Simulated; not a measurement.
# NbIn30O48 at 2 levels of theory: results, times and hardware

The system is a supercell of composition NbIn30O48 with a charge of +1 per cell. A run at the HSE06 level (79 atoms, 1×1×1 shifted k mesh) took 68 s, on one NVIDIA H100 GPU and 4 threads of an AMD EPYC 7R13 (Zen 3). Every run below took under five minutes.

Cell: 79 atoms, edges of 10.161 Å, angles of 90°, 13.28 Å³ per atom. Single points with forces, populations and analysis of states, run with an electronic-structure code. Settings: a 1×1×1 shifted k mesh; no spin polarisation; symmetry off. Hardware for each run: one NVIDIA H100 GPU and 4 threads of an AMD EPYC 7R13 (Zen 3).
- r²SCAN (plane waves to 500 eV with PAW): 7.6 s; gap 0.02 eV, largest force 0.119 eV/Å
- HSE06 (plane waves to 420 eV with PAW): 68 s; gap 0.27 eV, largest force 0.292 eV/Å

No ratio is drawn from the two times, since the runs differ in settings.

The HSE06 run was launched with `dft run in.yaml --threads 4 --pin off --max-ram 42750MiB --runs-dir r --events-out ev --progress --plain --backend cuda --devices 0, --max-vram 37GiB`.

Each time is the wall time of a single run on a host shared with other jobs, which makes it rough. Other jobs may have used the GPU too. The times of the program are those of a development build of December 2026. Gaps lie between the cell's highest filled and lowest empty level on the k mesh. The results hold for the settings shown, and need not be converged.
